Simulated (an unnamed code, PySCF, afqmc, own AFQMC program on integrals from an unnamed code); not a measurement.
The cost of calculations on BSiH4

BSiH4 has 6 atoms, and is taken here with a charge of +1 and with spin multiplicity 3, which need not be its ground state. A run at the CCSDT(Q)/cc-pVDZ level (52 basis functions) finished in 45 s in the unnamed code, on 1 thread of an AMD EPYC 7R43 (Zen 3).

Neighbour distances: B–Si 1.92 Å, Si–H 1.48 Å, B–H 1.19 Å. Single points, run with the unnamed code. Each run used 1 thread of an AMD EPYC 7R43 (Zen 3).

Method     Basis                      Energy (hartree)  Correlation energy (hartree)  Wall time  Notes
PBE        cc-pVDZ (52 functions)     −316.05851        –                             3.8 s      unrestricted
r²SCAN     cc-pVDZ (52 functions)     −316.21143        –                             9.0 s      unrestricted; also forces
HF         cc-pVDZ (52 functions)     −315.49385        –                             0.60 s     unrestricted
B3LYP      cc-pVDZ (52 functions)     −316.28339        –                             3.4 s      unrestricted
CAM-B3LYP  cc-pVDZ (52 functions)     −316.23037        –                             4.7 s      unrestricted
ωB97M-V    cc-pVDZ (52 functions)     −316.19607        –                             14 s       unrestricted; also forces
B2PLYP     cc-pVDZ (52 functions)     −316.08683        –                             5.5 s      6 frozen orbitals; unrestricted
MP2        def2-mTZVP (53 functions)  −315.62063        −0.13156                      1.2 s      6 frozen orbitals; restricted open-shell
RPA@PBE    cc-pVDZ (52 functions)     −315.82042        −0.35248                      7.0 s      6 frozen orbitals; unrestricted
CCSD(T)    cc-pVDZ (52 functions)     −315.69206        −0.19821                      6.0 s      6 frozen orbitals; unrestricted; also forces
CCSDT(Q)   cc-pVDZ (52 functions)     −315.69377        −0.19992                      45 s       6 frozen orbitals; unrestricted

No ratio to PBE/cc-pVDZ is drawn for the higher levels, because of different settings or searches for a lower state. CCSDT(Q)/cc-pVDZ lies 1.71 millihartree below CCSD(T)/cc-pVDZ.

The geometry is the same as above. Single point, run with afqmc (an in-house AFQMC program). Settings: 6-31G (30 functions); unrestricted; 10 correlated electrons; integrals made beforehand. AFQMC/HF (phaseless, with the HF trial state; statistical error 1.12 millihartree) result: energy −315.54388 hartree.

Another geometry was used too. Neighbour distances: B–Si 1.93 Å, Si–H 1.49 Å, B–H 1.21 Å. Single points, computed with PySCF 2.14.0 (with in-house routines). Settings: ma-def2-TZVP (100 functions); unrestricted. Each run used 1 thread of an Arm Neoverse V2.

Method        Energy (hartree)  Correlation energy (hartree)  Notes
HF            −315.51475        –                             density fitting
ωB97X-D3(BJ)  −316.31690        –                             density fitting
MP2           −315.68861        −0.17384                      6 frozen orbitals
CCSD(T)       −315.73807        −0.22330                      6 frozen orbitals

No ratio to HF is drawn for ωB97X-D3(BJ), MP2 or CCSD(T), because of different settings or a very short run. MP2 gives 78 % of the correlation energy of CCSD(T).

The CCSDT(Q)/cc-pVDZ run was launched with:
    dft run in.yaml --threads 1 --pin off --events-out ev --progress --plain --max-ram 2393MiB

Times are wall-clock times, each measured once on a host shared with other jobs, which makes it rough. The times of the unnamed code are those of a development build of December 2026. Unless noted, its times include a search for a lower state from other starts. The results hold for the settings shown, and need not be converged.
